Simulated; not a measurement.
C6H5NS: results and run times by method

C6H5NS (SMILES C#CC#CC=C(N)S) has 13 atoms, and is taken here as neutral and with spin multiplicity 1. A run at the CCSD(T)/def2-SVP level (141 basis functions) needed 55 s, on 2 threads of an Intel Xeon at 2.7 GHz. Every run below took under a minute.

Neighbour distances include: C–S 1.77 Å, C–N 1.37 Å, C–C 1.23 to 1.40 Å, S–H 1.36 Å. Single points, run with an electronic-structure code. Each run used 2 threads of an Intel Xeon at 2.7 GHz.

Method   Basis                       Energy (hartree)  Correlation energy (hartree)  Wall time  Notes
MP2      def2-TZVPP (329 functions)  −683.37815        −1.30687                      31 s       12 frozen orbitals
CCSD(T)  def2-SVP (141 functions)    −682.77096        −1.15802                      55 s       12 frozen orbitals

No cost ratio is given, since the runs differ in settings.

Another geometry was used too. Neighbour distances include: C–S 1.77 Å, C–N 1.38 Å, C–C 1.21 to 1.39 Å, S–H 1.33 Å. Single point, run with an electronic-structure code. Settings: def2-SVP (141 functions); no search from other starts. r²SCAN-D4 took 3.6 s on 2 threads of an Intel Xeon at 2.7 GHz. Result: energy −683.91880 hartree, HOMO–LUMO gap 3.43 eV.

The CCSD(T)/def2-SVP run was launched with:
    dft run input.yaml --threads 2 --pin off --max-ram 5220MiB --events-out events.jsonl --progress --plain --runs-dir runs

Times are wall-clock times, each measured once on a shared host, where other jobs can slow it. The program was a development build of December 2026, and later builds may differ in speed. Unless noted, its times include a search for a lower state from other starts. Results belong to these settings; their convergence is not shown here.
